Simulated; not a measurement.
# C3H6OZn at 2 levels of theory: results, times and hardware

C3H6OZn has 11 atoms, and is taken here as neutral and with spin multiplicity 1. A run at the r²SCAN-D4/def2-SVP level (117 basis functions) needed 3.3 s, on 2 threads of an Arm Neoverse V1. Every run below took under ten seconds.

Neighbour distances: Zn–O 2.11 Å, C–O 1.24 Å, C–C 1.50 to 1.51 Å, C–H 1.09 Å. Single points, computed with an electronic-structure code. Each run used 2 threads of an Arm Neoverse V1.

| Method | Basis | Energy (hartree) | Wall time | Notes |
| --- | --- | --- | --- | --- |
| r²SCAN-D4 | def2-SVP (117 functions) | −1972.00130 | 3.3 s | no search from other starts |
| HF | STO-3G (44 functions) | −1946.72514 | 1.7 s |  |

No ratio is drawn from the two times, since the runs differ in settings.

The r²SCAN-D4/def2-SVP run was launched with `dft run input.yaml --threads 2 --pin off --max-ram 4350MiB --events-out events.jsonl --progress --plain --runs-dir runs`.

Each time is the wall time of a single run on a host shared with other jobs, which makes it rough. The times of the program are those of a development build of December 2026. Unless noted, its times include a search for a lower state from other starts. The results hold for the settings shown, and need not be converged.
